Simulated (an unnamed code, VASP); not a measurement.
# SiC: results and run times by method

The system is a crystal of composition SiC. A run at the HSE06 level (4 atoms, 6×8×4 k mesh) finished in 17 s in the unnamed code, on 4 threads of an Intel Xeon 6975P-C (Granite Rapids).

Cell: 4 atoms, space group Pmma, edges of 3.422, 2.593 and 4.758 Å, angles of 90°, 10.55 Å³ per atom. Single points with forces and stress, run with the unnamed code. Settings: no spin polarisation.

| Method | Basis | k mesh | Gap (eV) | Pressure (GPa) | Largest force (eV/Å) | Wall time | Hardware | Notes |
| --- | --- | --- | --- | --- | --- | --- | --- | --- |
| PBEsol | PAW (an earlier set), 420 eV | 6×8×4 | none | 0.3 | 0.167 | 2.0 s | 4 threads, Intel Xeon at 2.6 GHz (Ice Lake) |  |
| r²SCAN | PAW, 500 eV | 12×16×10 | none | 1.6 | 0.288 | 27 s | 2 threads, Arm Neoverse N1 |  |
| HSE06 | PAW (an earlier set), 420 eV | 6×8×4 | none | −0.6 | 0.174 | 17 s | 4 threads, Intel Xeon 6975P-C (Granite Rapids) | also bands on a path |

No ratio to PBEsol is drawn for r²SCAN or HSE06, since the runs differ in hardware and settings.

Starting cell: 4 atoms, space group Pmma, edges of 2.594, 3.403 and 4.894 Å, angles of 90°, 10.80 Å³ per atom. Relaxation of cell and atoms, computed with VASP 6.6.1. Settings: plane waves to 600 eV with PAW (C, Si); an 8×8×6 k mesh; no spin polarisation. r²SCAN result: relaxed volume 10.68 Å³/atom, no gap.

The HSE06 run was launched with `dft run input.yaml --threads 4 --pin off --max-ram 10240MiB --backend cpu --events-out ev --progress --plain --runs-dir out`.

Times are wall-clock times, each measured once on a host shared with other jobs, which makes it rough. The unnamed code was a development build of December 2026, and later builds may differ in speed. The results hold for the settings shown, and need not be converged.
